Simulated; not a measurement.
CH5BeFSi at 2 levels of theory: results, times and hardware

CH5BeFSi has 9 atoms, and is taken here as neutral and with spin multiplicity 1. A run at the r²SCAN-D4/def2-SVP level (80 basis functions) needed 2.1 s, on 1 thread of an Arm Neoverse V1. Every run below took under ten seconds.

Neighbour distances include: Si–F 1.62 Å, Si–C 1.76 Å, Be–C 1.68 Å, Si–H 1.45 Å. No bond of normal length joins CH3BeFSi, H and H, which come within 0.78 Å. Single points, computed with an electronic-structure code. Each one ran with 1 thread of an Arm Neoverse V1.

Method     Basis                    Energy (hartree)  Wall time  Notes
r²SCAN-D4  def2-SVP (80 functions)  −444.82833        2.1 s      no search from other starts
HF         STO-3G (29 functions)    −438.25908        0.16 s

No ratio is drawn from the two times, since the runs differ in settings.

The r²SCAN-D4/def2-SVP run was launched with:
    dft run input.yaml --threads 1 --pin off --max-ram 2610MiB --events-out events.jsonl --progress --plain --runs-dir runs

Each time is the wall time of a single run on a shared host, where other jobs can slow it. The times of the program are those of a development build of December 2026. Unless noted, its times include a search for a lower state from other starts. The results hold for the settings shown, and need not be converged.
